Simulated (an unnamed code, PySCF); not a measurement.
# The cost of calculations on C6H6FNS

C6H6FNS (SMILES CN=Cc1ccc(F)s1) has 15 atoms, and is taken here as neutral and with spin multiplicity 1. An NMR calculation at the PBE0/pcSseg-1 level (190 basis functions) needed 26 s in PySCF, on 1 thread of an Arm Neoverse V2.

Neighbour distances include: C–S 1.72 to 1.75 Å, C–F 1.33 Å, C–N 1.26 to 1.43 Å, C–C 1.36 to 1.45 Å. NMR calculations with field gradients, run with PySCF 2.14.0 (with in-house routines). Settings: pcSseg-1 (190 functions); density fitting. Each one ran with 1 thread of an Arm Neoverse V2.

| Method | Mean C shielding (ppm) | Mean H shielding (ppm) | HOMO–LUMO gap (eV) | Wall time | Notes |
| --- | --- | --- | --- | --- | --- |
| HCTH407 | 61.1 | 25.97 | 3.41 | 24 s | continuum solvent, methanol; also a triplet excitation |
| PBE0 | 60.1 | 26.12 | 5.32 | 26 s |  |

No cost ratio is given, since the runs differ in settings.

Neighbour distances include: C–S 1.72 to 1.75 Å, C–F 1.33 Å, C–N 1.26 to 1.43 Å, C–C 1.36 to 1.45 Å. Single point, run with the unnamed code. Settings: def2-SVP (160 functions); no search from other starts. r²SCAN-D4 result: energy −784.34087 hartree.

The r²SCAN-D4/def2-SVP run was launched with `dft run input.yaml --threads 4 --pin off --max-ram 7830MiB --events-out events.jsonl --progress --plain --runs-dir runs`.

Each time is the wall time of a single run on a host shared with other jobs, which makes it rough. Results belong to these settings; their convergence is not shown here.
